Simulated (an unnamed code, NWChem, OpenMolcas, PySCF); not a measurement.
# The cost of calculations on C3H3

C3H3 (SMILES [CH]=C=C) has 6 atoms, and is taken here as neutral and with spin multiplicity 4, which need not be its ground state. A run at the B3LYP-D4/def2-TZVP level (111 basis functions) took 1.7 s in the unnamed code, on 2 threads of an Arm Neoverse V2.

Neighbour distances: C–C 1.22 to 1.36 Å, C–H 1.06 to 1.08 Å. Single point with forces, computed with the unnamed code. Settings: def2-TZVP (111 functions); unrestricted. B3LYP-D4 took 1.7 s on 2 threads of an Arm Neoverse V2. Result: energy −115.85558 hartree.

Neighbour distances: C–C 1.22 to 1.36 Å, C–H 1.06 to 1.08 Å. Single point with forces, computed with OpenMolcas 26.06. Settings: ANO-R2 (141 functions); unrestricted; sfX2C; N12. Result: energy −115.90132 hartree, dipole 0.35 D.

Another geometry was used too. Neighbour distances: C–C 1.22 to 1.35 Å, C–H 1.05 to 1.07 Å. Single point, run with PySCF 2.14.0. Settings: 6-31G* (48 functions); unrestricted; MP2 (3 frozen orbitals). Result: energy −115.36408 hartree, correlation energy −0.29245 hartree.

Neighbour distances: C–C 1.22 to 1.35 Å, C–H 1.05 to 1.07 Å. Single point with forces, computed with NWChem 7.3.0. Settings: 6-31+G* (63 functions); unrestricted; Cartesian functions; revM06-L. Result: energy −115.73666 hartree, dipole 0.06 D.

The B3LYP-D4/def2-TZVP run was launched with `dft run input.yaml --threads 2 --pin off --max-ram 6144MiB --backend cpu --events-out ev --progress --plain --runs-dir out`.

Times are wall-clock times, each measured once on a host shared with other jobs, which makes it rough. The times of the unnamed code are those of a development build of December 2026. Unless noted, its times include a search for a lower state from other starts. The results hold for the settings shown, and need not be converged.
